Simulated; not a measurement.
# What PBE and CCSDT(Q) cost for GeAsH3

GeAsH3 has 5 atoms, and is taken here with a charge of +1 and with spin multiplicity 2. A run at the CCSDT(Q)/cc-pVDZ level (69 basis functions) took 1.8 min, on 1 thread of an Arm Neoverse V2. Every run below took under five minutes.

Neighbour distances: Ge–As 2.42 Å, As–H 1.53 Å, Ge–H 1.55 Å. Single points, computed with an electronic-structure code.

| Method | Basis | Energy (hartree) | Correlation energy (hartree) | Wall time | Hardware | Notes |
| --- | --- | --- | --- | --- | --- | --- |
| BLYP | cc-pVDZ (69 functions) | −4314.36809 | – | 8.0 s | 1 thread, Arm Neoverse V2 | unrestricted |
| PBE | cc-pVDZ (69 functions) | −4313.60736 | – | 8.5 s | 1 thread, Arm Neoverse V2 | unrestricted |
| r²SCAN | cc-pVDZ (69 functions) | −4314.23601 | – | 18 s | 1 thread, Arm Neoverse V2 | unrestricted |
| HF | cc-pVDZ (69 functions) | −4310.93124 | – | 6.5 s | 1 thread, Arm Neoverse V2 | unrestricted |
| B3LYP | cc-pVDZ (69 functions) | −4314.35320 | – | 11 s | 1 thread, Arm Neoverse V2 | unrestricted |
| PBE0 | cc-pVDZ (69 functions) | −4313.72562 | – | 6.5 s | 1 thread, Arm Neoverse V2 | unrestricted |
| ωB97M-V | cc-pVDZ (69 functions) | −4314.00833 | – | 25 s | 1 thread, Arm Neoverse V2 | unrestricted |
| B2PLYP | cc-pVDZ (69 functions) | −4313.41842 | – | 8.5 s | 1 thread, Arm Neoverse V2 | 28 frozen orbitals; unrestricted |
| MP2 | cc-pVDZ (69 functions) | −4311.09500 | −0.17110 | 8.5 s | 1 thread, Arm Neoverse V2 | 28 frozen orbitals; restricted open-shell |
| RPA@PBE | cc-pVDZ (69 functions) | −4311.23819 | −0.35006 | 16 s | 1 thread, Arm Neoverse V2 | 28 frozen orbitals; unrestricted |
| CCSD(T) | cc-pVDZ (69 functions) | −4311.14171 | −0.21047 | 38 s | 1 thread, Arm Neoverse V2 | 28 frozen orbitals; unrestricted |
| CCSD(T) | cc-pVTZ (128 functions) | −4311.33224 | −0.26191 | 9.5 s | 1 × NVIDIA H100 + 2 threads, AMD EPYC 7R13 (Zen 3) | 28 frozen orbitals; restricted open-shell; also forces |
| CCSDT(Q) | cc-pVDZ (69 functions) | −4311.14417 | −0.21292 | 1.8 min | 1 thread, Arm Neoverse V2 | 28 frozen orbitals; unrestricted |
| CCSDTQ | STO-3G (39 functions) | −4298.56581 | −0.08926 | 1.8 min | 1 thread, Arm Neoverse V2 | 28 frozen orbitals; unrestricted; scalar-relativistic; also forces |

No ratio to PBE/cc-pVDZ is drawn for the higher levels, because of different hardware or settings or searches for a lower state. ⟨S²⟩ of the unrestricted determinant reaches 1.26, against 0.75 for a pure spin state. CCSDT(Q)/cc-pVDZ lies 2.46 millihartree below CCSD(T)/cc-pVDZ. The T1 diagnostic reaches 0.070, so coupled cluster is less dependable here than usual.

The CCSDT(Q)/cc-pVDZ run was launched with `dft run in.yaml --threads 1 --pin off --events-out ev --progress --plain --max-ram 2393MiB`.

Times are wall-clock times, each measured once on a shared host, where other jobs can slow it. Other jobs may have used the GPU too. The times of the program are those of a development build of December 2026. Unless noted, its times include a search for a lower state from other starts. Results belong to these settings; their convergence is not shown here.
